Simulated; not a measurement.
C4H4BF3 at 2 levels of theory: results, times and hardware

C4H4BF3 (SMILES C#CC(F)CB(F)F) has 12 atoms, and is taken here as neutral and with spin multiplicity 1. A run at the r²SCAN-D4/def2-SVP level (132 basis functions) needed 1.4 s, on 4 threads of an Arm Neoverse V2.

Neighbour distances include: C–F 1.39 Å, B–F 1.31 Å, C–C 1.20 to 1.54 Å, B–C 1.59 Å. Single points, run with an electronic-structure code. Hardware for each run: 4 threads of an Arm Neoverse V2.

Method     Basis                     Energy (hartree)  Wall time  Notes
r²SCAN-D4  def2-SVP (132 functions)  −478.66045        1.4 s      no search from other starts
HF         STO-3G (44 functions)     −470.47485        0.14 s

No cost ratio is given, since the runs differ in settings.

The r²SCAN-D4/def2-SVP run was launched with:
    dft run input.yaml --threads 4 --pin off --max-ram 7830MiB --events-out events.jsonl --progress --plain --runs-dir runs

Each time is the wall time of a single run on a host shared with other jobs, which makes it rough. The times of the program are those of a development build of December 2026. Unless noted, its times include a search for a lower state from other starts. The results hold for the settings shown, and need not be converged.
